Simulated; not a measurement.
# The cost of calculations on Zn16CSe16

The system is a supercell of composition Zn16CSe16. A run at the HSE06 level (33 atoms, 1×1×1 shifted k mesh) took 2.9 min, on 8 threads of an Arm Neoverse V1. Every run below took under five minutes.

Cell: 33 atoms, edges of 9.812 Å, angles of 109.5°, 22.04 Å³ per atom. Single points with forces, computed with an electronic-structure code. Settings: no spin polarisation. Each run used 8 threads of an Arm Neoverse V1.

| Method | Basis | k mesh | Gap (eV) | Largest force (eV/Å) | Wall time |
| --- | --- | --- | --- | --- | --- |
| LDA | PAW (an earlier set), 420 eV | 1×1×1 shifted | 0.98 | 0.248 | 8.3 s |
| PBE | PAW (an earlier set), 420 eV | 2×2×2 shifted | 0.89 | 0.124 | 31 s |
| r²SCAN | PAW (an earlier set), 500 eV | 1×1×1 shifted | 1.28 | 0.196 | 12 s |
| HSE06 | PAW (an earlier set), 420 eV | 1×1×1 shifted | – | 0.233 | 2.9 min |

At the same numerical settings on the same kind of machine, HSE06 took about 21 times as long as LDA. No ratio to LDA is drawn for r²SCAN, since the runs differ in settings. At one k point in this cell, the results of HSE06 may be off.

The HSE06 run was launched with `dft run input.yaml --threads 8 --pin off --max-ram 18841MiB --backend cpu --events-out ev --progress --plain --runs-dir out`.

Each time is the wall time of a single run on a shared host, where other jobs can slow it. The times of the program are those of a development build of December 2026. Gaps lie between the cell's highest filled and lowest empty level on the k mesh. The 1×1×1 mesh is coarse, and a denser one would cost more. Results belong to these settings; their convergence is not shown here.
